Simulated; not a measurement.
# How long does r²SCAN take for C7H5F?

C7H5F (SMILES FC1=CC=CC12C=C2) has 13 atoms, and is taken here as neutral and with spin multiplicity 1. A run at the r²SCAN-D4/def2-SVP level (137 basis functions) needed 1.9 s, on 4 threads of an Arm Neoverse V1.

Neighbour distances: C–F 1.34 Å, C–C 1.29 to 1.52 Å, C–H 1.06 to 1.07 Å. Single points, computed with an electronic-structure code. Each run used 4 threads of an Arm Neoverse V1.

| Method | Basis | Energy (hartree) | Wall time | Notes |
| --- | --- | --- | --- | --- |
| r²SCAN-D4 | def2-SVP (137 functions) | −368.98447 | 1.9 s | no search from other starts |
| HF | STO-3G (45 functions) | −362.60024 | 0.18 s |  |

No ratio is drawn from the two times, since the runs differ in settings.

The r²SCAN-D4/def2-SVP run was launched with `dft run input.yaml --threads 4 --pin off --max-ram 7830MiB --events-out events.jsonl --progress --plain --runs-dir runs`.

Each time is the wall time of a single run on a shared host, where other jobs can slow it. The times of the program are those of a development build of December 2026. Unless noted, its times include a search for a lower state from other starts. The results hold for the settings shown, and need not be converged.
